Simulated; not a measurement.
# How long does CCSDT(Q) take for CHGaN?

CHGaN has 4 atoms, and is taken here with a charge of +1 and with spin multiplicity 5, which need not be its ground state. A run at the CCSDT(Q)/cc-pVDZ level (60 basis functions) needed 2.1 min, on 1 thread of an AMD EPYC 7B13 (Zen 3). Every run below took under five minutes.

Neighbour distances: Ga–N 1.78 Å, C–N 1.21 Å, C–H 1.09 Å. Single points, run with an electronic-structure code. Settings: cc-pVDZ (60 functions); unrestricted. Each run used 1 thread of an AMD EPYC 7B13 (Zen 3).

| Method | Energy (hartree) | Correlation energy (hartree) | Wall time | Notes |
| --- | --- | --- | --- | --- |
| LDA | −2013.83692 | – | 1.4 s |  |
| PBE | −2017.28847 | – | 3.2 s |  |
| r²SCAN | −2017.63996 | – | 8.5 s |  |
| HF | −2015.63469 | – | 4.1 s |  |
| B3LYP | −2017.73871 | – | 4.1 s |  |
| PBE0 | −2017.33424 | – | 4.0 s |  |
| ωB97M-V | −2017.54746 | – | 15 s |  |
| B2PLYP | −2017.18419 | – | 8.0 s | 16 frozen orbitals |
| RPA@PBE | −2016.02629 | −0.44005 | 3.9 s | 16 frozen orbitals |
| CCSD | −2015.89713 | −0.26244 | 21 s | 16 frozen orbitals |
| CCSD(T) | −2015.90631 | −0.27162 | 22 s | 16 frozen orbitals |
| CCSDT(Q) | −2015.90926 | −0.27456 | 2.1 min | 16 frozen orbitals |

No ratio to PBE is drawn for the higher levels, because of searches for a lower state. CCSDT(Q) lies 2.95 millihartree below CCSD(T).

The CCSDT(Q) run was launched with `dft run in.yaml --threads 1 --pin off --events-out ev --progress --plain --max-ram 2393MiB`.

Each time is the wall time of a single run on a host shared with other jobs, which makes it rough. The times of the program are those of a development build of December 2026. Unless noted, its times include a search for a lower state from other starts. Results belong to these settings; their convergence is not shown here.
